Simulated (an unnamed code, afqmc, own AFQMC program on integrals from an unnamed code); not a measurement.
# GeSiH: results and run times by method

GeSiH has 3 atoms, and is taken here as neutral and with spin multiplicity 2. A run at the CCSD(T)/def2-QZVPPD level (204 basis functions) finished in 59 s in the unnamed code, on one NVIDIA H100 GPU and 1 thread of an AMD EPYC 7R13 (Zen 3).

Neighbour distances: Ge–Si 2.30 Å, Ge–H 1.82 Å, Si–H 1.67 Å. Single points, run with the unnamed code. Settings: unrestricted.

| Method | Basis | Energy (hartree) | Correlation energy (hartree) | Wall time | Hardware | Notes |
| --- | --- | --- | --- | --- | --- | --- |
| PBE | cc-pVDZ (50 functions) | −2366.52134 | – | 7.0 s | 1 thread, Arm Neoverse V1 |  |
| r²SCAN | cc-pVDZ (50 functions) | −2366.93873 | – | 33 s | 1 thread, Arm Neoverse V1 |  |
| HF | cc-pVDZ (50 functions) | −2364.76843 | – | 3.9 s | 1 thread, Arm Neoverse V1 |  |
| B3LYP | cc-pVDZ (50 functions) | −2367.04743 | – | 7.0 s | 1 thread, Arm Neoverse V1 |  |
| HSE06 | cc-pVDZ (50 functions) | −2366.59117 | – | 9.5 s | 1 thread, Arm Neoverse V1 |  |
| ωB97M-V | cc-pVDZ (50 functions) | −2366.84634 | – | 32 s | 1 thread, Arm Neoverse V1 |  |
| B2PLYP | cc-pVDZ (50 functions) | −2366.43519 | – | 10 s | 1 thread, Arm Neoverse V1 | 19 frozen orbitals |
| RPA@PBE | cc-pVDZ (50 functions) | −2365.04239 | −0.30255 | 13 s | 1 thread, Arm Neoverse V1 | 19 frozen orbitals |
| CCSD(T) | cc-pVDZ (50 functions) | −2364.95914 | −0.19071 | 19 s | 1 thread, Arm Neoverse V1 | 19 frozen orbitals |
| CCSD(T) | def2-QZVPPD (204 functions) | −2365.09382 | −0.23734 | 59 s | 1 × NVIDIA H100 + 1 thread, AMD EPYC 7R13 (Zen 3) | 19 frozen orbitals |
| CCSDT(Q) | cc-pVDZ (50 functions) | −2364.96114 | −0.19271 | 34 s | 1 thread, Arm Neoverse V1 | 19 frozen orbitals |
| CCSDTQ | cc-pVDZ (50 functions) | −2364.96118 | −0.19275 | 31 s | 1 × NVIDIA H100 + 1 thread, AMD EPYC 7R13 (Zen 3) | 19 frozen orbitals |

No ratio to PBE/cc-pVDZ is drawn for the higher levels, because of different hardware or settings or searches for a lower state. CCSDTQ/cc-pVDZ lies 2.04 millihartree below CCSD(T)/cc-pVDZ.

The geometry is the same as above. Single point, computed with afqmc (an in-house AFQMC program). Settings: aug-cc-pVDZ (72 functions); unrestricted; 9 correlated electrons; integrals made beforehand. AFQMC/HF (phaseless, with the HF trial state; statistical error 0.87 millihartree) result: energy −2364.96893 hartree.

Another geometry was used too. Neighbour distances: Ge–Si 2.31 Å, Ge–H 1.83 Å, Si–H 1.74 Å. The geometry need not be a minimum. Single points, run with the unnamed code. Settings: unrestricted. Each run used 1 thread of an Arm Neoverse V1.

| Method | Basis | Energy (hartree) | Correlation energy (hartree) | Wall time | Notes |
| --- | --- | --- | --- | --- | --- |
| PBE | cc-pVDZ (50 functions) | −2366.52142 | – | 8.0 s |  |
| MP2 | STO-3G (28 functions) | −2355.11113 | −0.07210 | 0.78 s | no frozen orbitals; scalar-relativistic |

No cost ratio is given, since the runs differ in settings.

Another geometry was used too. Neighbour distances: Ge–Si 2.29 Å, Ge–H 1.79 Å, Si–H 1.65 Å. The geometry need not be a minimum. Single points, computed with the unnamed code. Settings: cc-pVDZ (50 functions). Hardware for each run: 1 thread of an Arm Neoverse V1.

| Method | Energy (hartree) | Wall time | Notes |
| --- | --- | --- | --- |
| PBE | −2366.52097 | 6.5 s | unrestricted |
| MRCISD+Q(5,5) | −2364.95950 | 11 s | frozen core; restricted open-shell |

No ratio is drawn from the two times, since the runs differ in settings.

The CCSD(T)/def2-QZVPPD run was launched with `dft run in.yaml --threads 1 --pin off --events-out ev --progress --plain --max-ram 16896MiB --backend cuda --devices 0, --max-vram 18GiB`.

Each time is the wall time of a single run on a shared host, where other jobs can slow it. Other jobs may have used the GPU too. The unnamed code was a development build of December 2026, and later builds may differ in speed. Unless noted, its times include a search for a lower state from other starts. The results hold for the settings shown, and need not be converged.
